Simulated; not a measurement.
# GeSiHF2: results and run times by method

GeSiHF2 (SMILES [F][Ge]([F])=[SiH-]) has 5 atoms, and is taken here with a charge of −1 and with spin multiplicity 1. A run at the r²SCAN-D4/def2-SVPD level (116 basis functions) finished in 0.96 s, on 2 threads of an Intel Xeon 6975P-C (Granite Rapids).

Neighbour distances: Ge–Si 2.45 Å, Ge–F 2.09 Å, Si–H 1.58 Å. Single points, run with an electronic-structure code. Each one ran with 2 threads of an Intel Xeon 6975P-C (Granite Rapids).
- r²SCAN-D4 (def2-SVPD, 116 functions; no search from other starts): 0.96 s; energy −2566.22059 hartree, HOMO–LUMO gap 0.62 eV
- HF (STO-3G, 38 functions): 0.12 s; energy −2533.69265 hartree

No cost ratio is given, since the runs differ in settings.

The r²SCAN-D4/def2-SVPD run was launched with `dft run input.yaml --threads 2 --pin off --max-ram 4350MiB --events-out events.jsonl --progress --plain --runs-dir runs`.

Each time is the wall time of a single run on a host shared with other jobs, which makes it rough. The times of the program are those of a development build of December 2026. Unless noted, its times include a search for a lower state from other starts. Results belong to these settings; their convergence is not shown here.
